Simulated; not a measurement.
# C2H4B2ClF at 11 levels of theory: results, times and hardware

C2H4B2ClF has 10 atoms, and is taken here as neutral and with spin multiplicity 1. A run at the CCSD(T)/def2-TZVPP level (253 basis functions) finished in 2.5 min, on 4 threads of an Intel Xeon Platinum 8488C (Sapphire Rapids). Every run below took under five minutes.

Neighbour distances include: B–Cl 1.74 Å, B–F 1.32 Å, B–C 1.57 Å, B–B 1.96 Å. Single points, computed with an electronic-structure code. Hardware for each run: 4 threads of an Intel Xeon Platinum 8488C (Sapphire Rapids).

| Method | Basis | Energy (hartree) | Correlation energy (hartree) | HOMO–LUMO gap (eV) | Dipole (D) | Wall time | Notes |
| --- | --- | --- | --- | --- | --- | --- | --- |
| LDA | def2-TZVPP (253 functions) | −685.15004 | – | 4.02 | – | 2.4 s |  |
| BLYP-D4 | def2-TZVPP (253 functions) | −688.49537 | – | 4.11 | – | 2.9 s |  |
| B97M-V | def2-TZVPP (253 functions) | −688.43826 | – | 4.82 | – | 8.0 s |  |
| r²SCAN-D4 | def2-TZVPP (253 functions) | −688.41037 | – | 4.67 | 1.37 | 4.8 s | also forces |
| CAM-B3LYP-D4 | def2-TZVPP (253 functions) | −688.47666 | – | 8.95 | – | 4.6 s |  |
| HSE06-D4 | def2-TZVPP (253 functions) | −688.13502 | – | 5.59 | – | 4.6 s |  |
| PBE0-D4 | def2-TZVPP (253 functions) | −688.15550 | – | 6.38 | – | 4.1 s |  |
| PBE-QIDH | def2-TZVPP (253 functions) | −688.03316 | – | – | – | 7.0 s | 10 frozen orbitals |
| MP2 | def2-QZVPP (475 functions) | −687.62418 | −1.03557 | – | – | 30 s | 10 frozen orbitals |
| RPA@PBE | def2-TZVPP (253 functions) | −688.05149 | −1.54659 | – | – | 7.0 s | 10 frozen orbitals |
| CCSD(T) | def2-TZVPP (253 functions) | −687.60748 | −1.04133 | – | – | 2.5 min | 10 frozen orbitals |

With matching settings and hardware, PBE-QIDH/def2-TZVPP took about 3.0 times as long as LDA/def2-TZVPP, RPA@PBE/def2-TZVPP about 3.0 times and CCSD(T)/def2-TZVPP about 63 times. No ratio to LDA/def2-TZVPP is drawn for r²SCAN-D4/def2-TZVPP or MP2/def2-QZVPP, since the runs differ in settings.

Times are wall-clock times, each measured once on a host shared with other jobs, which makes it rough. The times of the program are those of a development build of December 2026. Unless noted, its times include a search for a lower state from other starts. The results hold for the settings shown, and need not be converged.
